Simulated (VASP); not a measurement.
# Sn4C at 2 levels of theory: results, times and hardware

The system is a crystal of composition Sn4C. A run at the r²SCAN level (5 atoms, 6×6×6 k mesh) needed 5.0 min in VASP, with 1 MPI rank on an Intel Xeon.

Cell: 5 atoms, space group P-43m, edges of 5.030 Å, angles of 90°, 25.45 Å³ per atom. Single points with forces and stress, computed with VASP 6.6.1. Settings: a 6×6×6 k mesh; no spin polarisation. Each run used 1 MPI rank on an Intel Xeon.
- PBE (plane waves to 600 eV with PAW (C, Sn_d)): 78 s; no gap, pressure 0.0 GPa, largest force 0.003 eV/Å
- r²SCAN (plane waves to 660 eV with PAW (C, Sn_d)): 5.0 min; no gap, pressure −1.2 GPa, largest force 0.210 eV/Å

No cost ratio is given, since the runs differ in settings. The time of r²SCAN includes a first step with PBE, which took 90 s.

Each step of the r²SCAN run was launched with `mpirun -np 1 vasp_std > vasp.out`.

Each time is the wall time of a single run on a host shared with other jobs, which makes it rough. Results belong to these settings; their convergence is not shown here.
